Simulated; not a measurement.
# The cost of calculations on Al6N

Al6N has 7 atoms, and is taken here with a charge of −1 and with spin multiplicity 1. A run at the CCSD(T)/def2-TZVPD level (295 basis functions) needed 12 min, on 4 threads of an Arm Neoverse V2, building on an earlier run.

Neighbour distances: Al–Al 2.56 to 3.00 Å, Al–N 1.95 to 2.25 Å. Single points, computed with an electronic-structure code. Settings: def2-TZVPD (295 functions); no search from other starts; started from an earlier run. Hardware for each run: 4 threads of an Arm Neoverse V2.

| Method | Energy (hartree) | Correlation energy (hartree) | HOMO–LUMO gap (eV) | Wall time | Notes |
| --- | --- | --- | --- | --- | --- |
| BLYP-D4 | −1509.55698 | – | 1.17 | 7.0 s |  |
| revPBE-D4 | −1509.23791 | – | 1.21 | 6.0 s |  |
| r²SCAN-D4 | −1509.34325 | – | 1.36 | 12 s |  |
| HF | −1506.02498 | – | 5.52 | 7.0 s |  |
| PBE0-D4 | −1508.80042 | – | 2.35 | 11 s |  |
| RPA@PBE | −1507.08075 | −1.13225 | – | 12 s | 31 frozen orbitals |
| CCSD(T) | −1506.79642 | −0.77144 | – | 12 min | 31 frozen orbitals |

No ratio to BLYP-D4 is drawn for the higher levels, because of a start from an earlier run.

The CCSD(T) run was launched with `dft run in.yaml --threads 4 --pin off --events-out ev --progress --plain --max-ram 4787MiB`.

Each time is the wall time of a single run on a host shared with other jobs, which makes it rough. The program was a development build of December 2026, and later builds may differ in speed. Results belong to these settings; their convergence is not shown here.
